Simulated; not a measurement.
C2H4N: results and run times by method

C2H4N (SMILES [CH2-]C=N) has 7 atoms, and is taken here with a charge of −1 and with spin multiplicity 1. A run at the CCSD(T)/def2-TZVPPD level (179 basis functions) finished in 31 s, on 2 threads of an Arm Neoverse V1. Every run below took under a minute.

Neighbour distances: C–N 1.33 Å, C–C 1.38 Å, N–H 1.02 Å, C–H 1.09 to 1.11 Å. Single points, computed with an electronic-structure code. Settings: def2-TZVPPD (179 functions). Hardware for each run: 2 threads of an Arm Neoverse V1.

Method     Energy (hartree)  Correlation energy (hartree)  HOMO–LUMO gap (eV)  Wall time  Notes
PBE-D4     −133.22414        –                             –                   1.4 s
r²SCAN-D4  −133.30888        –                             –                   3.0 s
B3LYP-D4   −133.40480        –                             –                   2.1 s
PBE0-D4    −133.22824        –                             3.67                1.6 s
ωB97M-V    −133.32562        –                             –                   6.5 s
CCSD(T)    −133.10595        −0.60866                      –                   31 s       3 frozen orbitals

At the same numerical settings on the same kind of machine, r²SCAN-D4 took about 2.1 times as long as PBE-D4, ωB97M-V about 4.5 times and CCSD(T) about 21 times. The highest filled level lies above zero in at least one run, where the extra charge is then held only by the finite basis.

Neighbour distances at the start: C–N 1.34 Å, C–C 1.40 Å, N–H 1.03 Å, C–H 1.10 to 1.13 Å. Geometry optimisation, computed with an electronic-structure code. Settings: def2-TZVPD. MP2 took 47 s on 1 thread of an Arm Neoverse V1. Result: energy −133.04822 hartree, correlation energy −0.55316 hartree.

The CCSD(T)/def2-TZVPPD run was launched with:
    dft run in.yaml --threads 2 --pin off --events-out ev --progress --plain --max-ram 4352MiB

Times are wall-clock times, each measured once on a shared host, where other jobs can slow it. The program was a development build of December 2026, and later builds may differ in speed. Unless noted, its times include a search for a lower state from other starts. The results hold for the settings shown, and need not be converged.
